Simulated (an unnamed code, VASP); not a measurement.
# NaAlSe2 at 3 levels of theory: results, times and hardware

The system is a crystal of composition NaAlSe2. A run at the HSE06 level (4 atoms, 4×4×2 k mesh) took 17 s in the unnamed code, on 4 threads of an Arm Neoverse N1.

Cell: 4 atoms, space group P4/mmm, edges of 3.910, 3.910 and 5.297 Å, angles of 90°, 20.24 Å³ per atom. Single points, computed with the unnamed code. Settings: no spin polarisation.
- PBE (plane waves to 420 eV with PAW; 6×6×4 mesh; also fields on a grid and optical spectra): 18 s on 4 threads of an Arm Neoverse V2; no gap
- r²SCAN (plane waves to 500 eV with PAW; 4×4×4 mesh; also forces and stress): 3.5 s on 4 threads of an Arm Neoverse N1; no gap, pressure 0.2 GPa
- HSE06 (plane waves to 420 eV with PAW; 4×4×2 mesh; also forces and stress): 17 s on 4 threads of an Arm Neoverse N1; no gap, pressure −0.1 GPa

No ratio to PBE is drawn for r²SCAN or HSE06, since the runs differ in hardware and settings.

Starting cell: 4 atoms, space group P4/mmm, edges of 3.938, 3.938 and 5.383 Å, angles of 90°, 20.87 Å³ per atom. Relaxation of cell and atoms, run with VASP 6.6.1. Settings: plane waves to 600 eV with PAW (Al, Na_pv, Se); a 6×6×4 k mesh; no spin polarisation; r²SCAN. Result: relaxed volume 20.19 Å³/atom, no gap.

The HSE06 run was launched with `dft run input.yaml --threads 4 --pin off --max-ram 3686MiB --backend cpu --events-out ev --progress --plain --runs-dir out`.

Times are wall-clock times, each measured once on a shared host, where other jobs can slow it. The unnamed code was a development build of December 2026, and later builds may differ in speed. The 4×4×2 mesh is coarse, and a denser one would cost more. The results hold for the settings shown, and need not be converged.
